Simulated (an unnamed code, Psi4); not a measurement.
# What PBE and PBE0 cost for Na2H2O2

Na2H2O2 has 6 atoms, and is taken here as neutral and with spin multiplicity 3, which need not be its ground state. A run at the PBE0-D4/def2-TZVP level (138 basis functions) finished in 7.5 s in the unnamed code, on 4 threads of an Intel Xeon at 2.7 GHz.

Neighbour distances: Na–Na 2.83 Å, Na–O 2.12 Å, O–H 0.96 Å. Single points, run with the unnamed code. Settings: def2-TZVP (138 functions); unrestricted; no search from other starts. Each run used 4 threads of an Intel Xeon at 2.7 GHz.

| Method | Energy (hartree) | Wall time | Notes |
| --- | --- | --- | --- |
| PBE-D4 | −475.88628 | 3.2 s | started from an earlier run |
| r²SCAN-D4 | −476.13331 | 6.0 s | started from an earlier run |
| PBE0-D4 | −475.89072 | 7.5 s |  |

No ratio to PBE-D4 is drawn for r²SCAN-D4 or PBE0-D4, because of different settings or a start from an earlier run.

Another geometry was used too. Neighbour distances: Na–Na 2.79 Å, Na–O 2.02 to 2.03 Å, O–H 0.96 Å. Single points, run with Psi4 1.11. Settings: unrestricted; density fitting. Each run used 1 thread of an Intel Xeon 6975P-C (Granite Rapids).

| Method | Basis | Energy (hartree) | Correlation energy (hartree) | Notes |
| --- | --- | --- | --- | --- |
| MS2 | def2-TZVPD (168 functions) | −476.77912 | – | sfX2C |
| CCSD(T) | LANL2DZ (38 functions) | −151.44897 | −0.27919 | no frozen orbitals; core potential; Cartesian functions |

The T1 diagnostic reaches 0.048, so coupled cluster is less dependable here than usual.

The PBE0-D4/def2-TZVP run was launched with `dft run in.yaml --threads 4 --pin off --events-out ev --progress --plain --max-ram 3916MiB`.

Each time is the wall time of a single run on a shared host, where other jobs can slow it. The unnamed code was a development build of December 2026, and later builds may differ in speed. Results belong to these settings; their convergence is not shown here.
